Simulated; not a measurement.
# ZnGeSiH5F: results and run times by method

ZnGeSiH5F (SMILES F[SiH2][GeH2][ZnH]) has 9 atoms, and is taken here as neutral and with spin multiplicity 3, which need not be its ground state. A run at the PBE0/def2-TZVPD level (233 basis functions) took 94 s, on 2 threads of an Intel Xeon Platinum 8259CL (Cascade Lake). Every run below took under five minutes.

Neighbour distances include: Zn–Ge 2.41 Å, Ge–Si 2.39 Å, Si–F 1.64 Å, Ge–H 1.55 Å. Single point, computed with an electronic-structure code. Settings: def2-TZVPD (233 functions); unrestricted. PBE0 took 94 s on 2 threads of an Intel Xeon Platinum 8259CL (Cascade Lake). Result: energy −4247.96215 hartree.

Another geometry was used too. Neighbour distances include: Zn–Ge 2.37 Å, Ge–Si 2.33 Å, Si–F 1.62 Å, Ge–H 1.52 Å. Single point, computed with an electronic-structure code. Settings: def2-SVP (120 functions); unrestricted; no search from other starts. r²SCAN-D4 took 6.9 s on 2 threads of an Intel Xeon Platinum 8259CL (Cascade Lake). Result: energy −4247.82868 hartree.

The PBE0/def2-TZVPD run was launched with `dft run input.yaml --threads 2 --pin off --max-ram 4350MiB --events-out events.jsonl --progress --plain --runs-dir runs`.

Each time is the wall time of a single run on a host shared with other jobs, which makes it rough. The program was a development build of December 2026, and later builds may differ in speed. Unless noted, its times include a search for a lower state from other starts. The results hold for the settings shown, and need not be converged.
